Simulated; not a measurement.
# The cost of calculations on CH5O2Y

CH5O2Y (SMILES [CH3][Y]([OH])[OH]) has 9 atoms, and is taken here as neutral and with spin multiplicity 3, which need not be its ground state. A run at the CCSD(T)/def2-SVP level (98 basis functions) took 44 s, on 2 threads of an Arm Neoverse V1. Every run below took under a minute.

Neighbour distances: Y–O 2.00 to 2.01 Å, Y–C 2.94 Å, O–H 0.96 Å, C–H 1.09 to 1.10 Å. Single points, run with an electronic-structure code. Settings: unrestricted; core potential. Each run used 2 threads of an Arm Neoverse V1.
- MP2 (def2-TZVPP, 219 functions; 3 frozen orbitals): 13 s; energy −229.43678 hartree, correlation energy −0.90300 hartree
- CCSD(T) (def2-SVP, 98 functions; 3 frozen orbitals): 44 s; energy −229.02380 hartree, correlation energy −0.73598 hartree

No ratio is drawn from the two times, since the runs differ in settings.

Another geometry was used too. Neighbour distances: Y–O 2.02 Å, Y–C 2.38 Å, O–H 0.96 Å, C–H 1.11 Å. Single point, run with an electronic-structure code. Settings: def2-TZVPD (202 functions); unrestricted; core potential. PBE0 took 12 s on 2 threads of an Arm Neoverse V1. Result: energy −229.73912 hartree.

The CCSD(T)/def2-SVP run was launched with `dft run input.yaml --threads 2 --pin off --max-ram 5220MiB --events-out events.jsonl --progress --plain --runs-dir runs`.

Each time is the wall time of a single run on a shared host, where other jobs can slow it. The program was a development build of December 2026, and later builds may differ in speed. Unless noted, its times include a search for a lower state from other starts. The results hold for the settings shown, and need not be converged.
